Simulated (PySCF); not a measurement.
# Timings for C6H8O2: HCTH407 and PBE0

C6H8O2 (SMILES C=C(C)C(=C)C(=O)O) has 16 atoms, and is taken here as neutral and with spin multiplicity 1. A TDDFT calculation at the PBE0/def2-SVPD level (230 basis functions) needed 40 s in PySCF, on 1 thread of an Arm Neoverse V1.

Neighbour distances: C–O 1.20 to 1.34 Å, C–C 1.33 to 1.50 Å, O–H 0.97 Å, C–H 1.08 to 1.09 Å. TDDFT calculations with polarisability, run with PySCF 2.14.0 (with in-house routines). Settings: density fitting. Each run used 1 thread of an Arm Neoverse V1.

| Method | Basis | Lowest singlet excitation (eV) | HOMO–LUMO gap (eV) | Wall time | Notes |
| --- | --- | --- | --- | --- | --- |
| HCTH407 | cc-pVDZ (152 functions) | 4.05 | 3.90 | 28 s | 1 singlet and 5 triplets |
| PBE0 | def2-SVPD (230 functions) | 4.64 | 5.82 | 40 s | 6 singlets and 2 triplets |

No ratio is drawn from the two times, since the runs differ in settings.

Times are wall-clock times, each measured once on a host shared with other jobs, which makes it rough. Results belong to these settings; their convergence is not shown here.
